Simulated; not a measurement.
# NbN2H5O2: results and run times by method

NbN2H5O2 has 10 atoms, and is taken here with a charge of −1 and with spin multiplicity 2. A run at the ωB97X/def2-SVPD level (160 basis functions) finished in 45 s, on 4 threads of an Intel Xeon Platinum 8488C (Sapphire Rapids). Every run below took under a minute.

Neighbour distances: Nb–O 1.91 Å, Nb–N 1.75 to 1.98 Å, O–H 0.96 Å, N–H 1.01 Å. Single point, run with an electronic-structure code. Settings: def2-SVPD (160 functions); restricted open-shell; core potential. ωB97X took 45 s on 4 threads of an Intel Xeon Platinum 8488C (Sapphire Rapids). Result: energy −319.80220 hartree.

Another geometry was used too. Neighbour distances include: Nb–O 1.68 to 1.87 Å, Nb–N 1.66 to 1.69 Å, Nb–H 2.43 Å, O–H 1.03 to 1.10 Å. No bond of normal length joins NbN2H4O2 and H, which come within 1.42 Å. The geometry need not be a minimum. Single point with forces, run with an electronic-structure code. Settings: def2-SVPD (160 functions); unrestricted; core potential. revPBE took 7.5 s on 4 threads of an Intel Xeon Platinum 8488C (Sapphire Rapids). Result: energy −319.65021 hartree.

The ωB97X run was launched with `dft run in.yaml --threads 4 --pin off --events-out ev --progress --plain --max-ram 10444MiB`.

Times are wall-clock times, each measured once on a shared host, where other jobs can slow it. The times of the program are those of a development build of December 2026. Unless noted, its times include a search for a lower state from other starts. The results hold for the settings shown, and need not be converged.
